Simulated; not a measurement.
# CaSi15C16 at 3 levels of theory: results, times and hardware

The system is a supercell of composition CaSi15C16 with a charge of +1 per cell. A run at the HSE06 level (32 atoms, 1×1×1 shifted k mesh) finished in 29 s, on 8 threads of an Arm Neoverse V2, building on an earlier run.

Cell: 32 atoms, edges of 7.586 Å, angles of 109.5°, 10.50 Å³ per atom. Single points with forces, run with an electronic-structure code. Settings: a 1×1×1 shifted k mesh; spin-polarised; total moment held. Hardware for each run: 8 threads of an Arm Neoverse V2.
- PBE (plane waves to 550 eV with PAW (an earlier set)): 5.9 s; gap 0.46 eV, largest force 0.005 eV/Å, net moment 1.00 μB
- r²SCAN (plane waves to 500 eV with PAW (an earlier set)): 7.5 s; gap 0.69 eV, largest force 0.161 eV/Å, net moment 1.00 μB
- HSE06 (plane waves to 420 eV with PAW (an earlier set); started from an earlier run; also populations, field gradients and analysis of states): 29 s; largest force 0.287 eV/Å

No ratio to PBE is drawn for r²SCAN or HSE06, since the runs differ in settings. At one k point in this cell, the results of HSE06 may be off.

The HSE06 run was launched with `dft run input.yaml --threads 8 --pin off --max-ram 19783MiB --backend cpu --events-out ev --progress --plain --runs-dir out`.

Times are wall-clock times, each measured once on a host shared with other jobs, which makes it rough. The program was a development build of December 2026, and later builds may differ in speed. With spin, its times can include a search for a lower state. Gaps lie between the cell's highest filled and lowest empty level on the k mesh. The 1×1×1 mesh is coarse, and a denser one would cost more. Results belong to these settings; their convergence is not shown here.
